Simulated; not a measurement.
# How long does r²SCAN take for SiN2S?

SiN2S (SMILES N#SN=[Si]) has 4 atoms, and is taken here as neutral and with spin multiplicity 1. A run at the r²SCAN-D4/def2-SVP level (64 basis functions) took 0.83 s, on 1 thread of an Intel Xeon 6975P-C (Granite Rapids). Every run below took under ten seconds.

Neighbour distances: N–S 1.45 to 1.68 Å, Si–N 1.61 Å. Single points, computed with an electronic-structure code. Hardware for each run: 1 thread of an Intel Xeon 6975P-C (Granite Rapids).
- r²SCAN-D4 (def2-SVP, 64 functions; no search from other starts): 0.83 s; energy −796.66145 hartree, HOMO–LUMO gap 2.17 eV
- HF (STO-3G, 28 functions): 0.14 s; energy −786.05529 hartree

No ratio is drawn from the two times, since the runs differ in settings.

The r²SCAN-D4/def2-SVP run was launched with `dft run input.yaml --threads 1 --pin off --max-ram 2610MiB --events-out events.jsonl --progress --plain --runs-dir runs`.

Each time is the wall time of a single run on a host shared with other jobs, which makes it rough. The times of the program are those of a development build of December 2026. Unless noted, its times include a search for a lower state from other starts. Results belong to these settings; their convergence is not shown here.
